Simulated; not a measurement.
# What PBE and CCSD(T) cost for AgCu2

AgCu2 has 3 atoms, and is taken here as neutral and with spin multiplicity 4, which need not be its ground state. A run at the CCSD(T)/def2-TZVP level (130 basis functions) finished in 62 s, on 4 threads of an Arm Neoverse V2, building on an earlier run. Every run below took under five minutes.

Neighbour distances: Ag–Cu 2.51 Å, Cu–Cu 2.34 Å. Single points, run with an electronic-structure code. Settings: def2-TZVP (130 functions); unrestricted; no search from other starts; core potential; started from an earlier run. Hardware for each run: 4 threads of an Arm Neoverse V2.

| Method | Energy (hartree) | Correlation energy (hartree) | Wall time | Notes |
| --- | --- | --- | --- | --- |
| LDA | −3422.20561 | – | 2.4 s |  |
| PBE-D4 | −3427.51486 | – | 8.5 s |  |
| B97M-V | −3427.28583 | – | 15 s |  |
| r²SCAN-D4 | −3428.00371 | – | 10 s |  |
| HF | −3423.94161 | – | 6.5 s |  |
| CAM-B3LYP-D4 | −3428.12278 | – | 11 s |  |
| PBE0-D4 | −3427.46453 | – | 11 s |  |
| r²SCAN0-D4 | −3427.83709 | – | 17 s |  |
| RPA@PBE | −3425.49204 | −1.74999 | 8.5 s | 18 frozen orbitals |
| CCSD(T) | −3425.12056 | −1.17895 | 62 s | 18 frozen orbitals |

No ratio to PBE-D4 is drawn for the higher levels, because of different settings or a start from an earlier run. The T1 diagnostic reaches 0.077, so coupled cluster is less dependable here than usual.

The CCSD(T) run was launched with `dft run in.yaml --threads 4 --pin off --events-out ev --progress --plain --max-ram 3916MiB`.

Times are wall-clock times, each measured once on a shared host, where other jobs can slow it. The times of the program are those of a development build of December 2026. Results belong to these settings; their convergence is not shown here.
